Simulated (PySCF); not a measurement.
# C5H14Si2 at 2 levels of theory: results, times and hardware

C5H14Si2 (SMILES [SiH3][SiH2]C1CCCC1) has 21 atoms, and is taken here as neutral and with spin multiplicity 1. An NMR calculation at the PBE0/pcSseg-1 level (203 basis functions) needed 92 s in PySCF, on 1 thread of an Intel Xeon at 2.5 GHz. Every run below took under five minutes.

Neighbour distances include: Si–Si 2.35 Å, Si–C 1.89 Å, C–C 1.53 to 1.54 Å, Si–H 1.50 Å. TDDFT calculation with polarisability, run with PySCF 2.14.0 (with in-house routines). Settings: def2-SVPD (260 functions); density fitting; continuum solvent, dichloromethane. CAM-B3LYP (6 singlets) took 2.3 min on 1 thread of an Intel Xeon at 2.5 GHz. Result: lowest singlet excitation 7.18 eV, HOMO–LUMO gap 10.28 eV.

The geometry is the same as above. NMR calculation, computed with PySCF 2.14.0 (with in-house routines). Settings: pcSseg-1 (203 functions); density fitting; continuum solvent, dichloromethane. PBE0 took 92 s on 1 thread of an Intel Xeon at 2.5 GHz. Result: mean C shielding 154.8 ppm, mean H shielding 29.04 ppm, HOMO–LUMO gap 8.26 eV.

Each time is the wall time of a single run on a host shared with other jobs, which makes it rough. The results hold for the settings shown, and need not be converged.
